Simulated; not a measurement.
# How long does LC-ωPBE take for CH7ClOSi2?

CH7ClOSi2 has 12 atoms, and is taken here with a charge of −1 and with spin multiplicity 2. A run at the LC-ωPBE/cc-pVTZ level (260 basis functions) needed 8.5 s, on 4 threads of an Arm Neoverse V2. Every run below took under a minute.

Neighbour distances include: C–Cl 1.85 Å, Si–C 1.90 Å, C–O 1.39 Å, Si–H 1.48 to 1.49 Å. Single point, computed with an electronic-structure code. Settings: def2-SVP (117 functions); unrestricted. B97 took 13 s on 4 threads of an Arm Neoverse V2. Result: energy −1156.04509 hartree.

Another geometry was used too. Neighbour distances include: C–Cl 2.07 Å, Si–C 2.13 Å, C–O 1.56 Å, Si–H 1.66 to 1.67 Å. The geometry need not be a minimum. Single point with forces, run with an electronic-structure code. Settings: cc-pVTZ (260 functions); unrestricted. LC-ωPBE took 8.5 s on 4 threads of an Arm Neoverse V2. Result: energy −1156.28371 hartree.

The LC-ωPBE/cc-pVTZ run was launched with `dft run in.yaml --threads 4 --pin off --events-out ev --progress --plain --max-ram 10444MiB`.

Each time is the wall time of a single run on a shared host, where other jobs can slow it. The program was a development build of December 2026, and later builds may differ in speed. Unless noted, its times include a search for a lower state from other starts. Results belong to these settings; their convergence is not shown here.
